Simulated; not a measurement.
# How long does r²SCAN take for C5H7F3?

C5H7F3 (SMILES C=C(F)C(F)(F)CC) has 15 atoms, and is taken here as neutral and with spin multiplicity 1. A run at the r²SCAN-D4/def2-SVP level (147 basis functions) finished in 2.4 s, on 4 threads of an Arm Neoverse V1.

Neighbour distances: C–F 1.35 to 1.37 Å, C–C 1.32 to 1.52 Å, C–H 1.07 to 1.09 Å. Single points, computed with an electronic-structure code. Each run used 4 threads of an Arm Neoverse V1.
- r²SCAN-D4 (def2-SVP, 147 functions; no search from other starts): 2.4 s; energy −493.63653 hartree
- HF (STO-3G, 47 functions): 0.20 s; energy −485.18878 hartree

No cost ratio is given, since the runs differ in settings.

The r²SCAN-D4/def2-SVP run was launched with `dft run input.yaml --threads 4 --pin off --max-ram 7830MiB --events-out events.jsonl --progress --plain --runs-dir runs`.

Each time is the wall time of a single run on a shared host, where other jobs can slow it. The program was a development build of December 2026, and later builds may differ in speed. Unless noted, its times include a search for a lower state from other starts. Results belong to these settings; their convergence is not shown here.
